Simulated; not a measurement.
# C8H5N at 3 levels of theory: results, times and hardware

C8H5N (SMILES C#CC1C=CC=C1C#N) has 14 atoms, and is taken here as neutral and with spin multiplicity 1. A run at the CCSD(T)/def2-SVP level (151 basis functions) finished in 43 s, on 4 threads of an Arm Neoverse V1. Every run below took under a minute.

Neighbour distances: C–N 1.16 Å, C–C 1.21 to 1.52 Å, C–H 1.07 to 1.11 Å. Single points, run with an electronic-structure code. Hardware for each run: 4 threads of an Arm Neoverse V1.

| Method | Basis | Energy (hartree) | Correlation energy (hartree) | Wall time | Notes |
| --- | --- | --- | --- | --- | --- |
| MP2 | def2-TZVPP (349 functions) | −361.73705 | −1.41695 | 13 s | 9 frozen orbitals |
| CCSD(T) | def2-SVP (151 functions) | −361.19117 | −1.27281 | 43 s | 9 frozen orbitals |

No ratio is drawn from the two times, since the runs differ in settings.

Another geometry was used too. Neighbour distances: C–N 1.15 Å, C–C 1.20 to 1.51 Å, C–H 1.05 to 1.10 Å. Single point, run with an electronic-structure code. Settings: def2-SVP (151 functions); no search from other starts. r²SCAN-D4 took 2.1 s on 4 threads of an Arm Neoverse V1. Result: energy −361.99803 hartree.

The CCSD(T)/def2-SVP run was launched with `dft run input.yaml --threads 4 --pin off --max-ram 7830MiB --events-out events.jsonl --progress --plain --runs-dir runs`.

Times are wall-clock times, each measured once on a shared host, where other jobs can slow it. The program was a development build of December 2026, and later builds may differ in speed. Unless noted, its times include a search for a lower state from other starts. The results hold for the settings shown, and need not be converged.
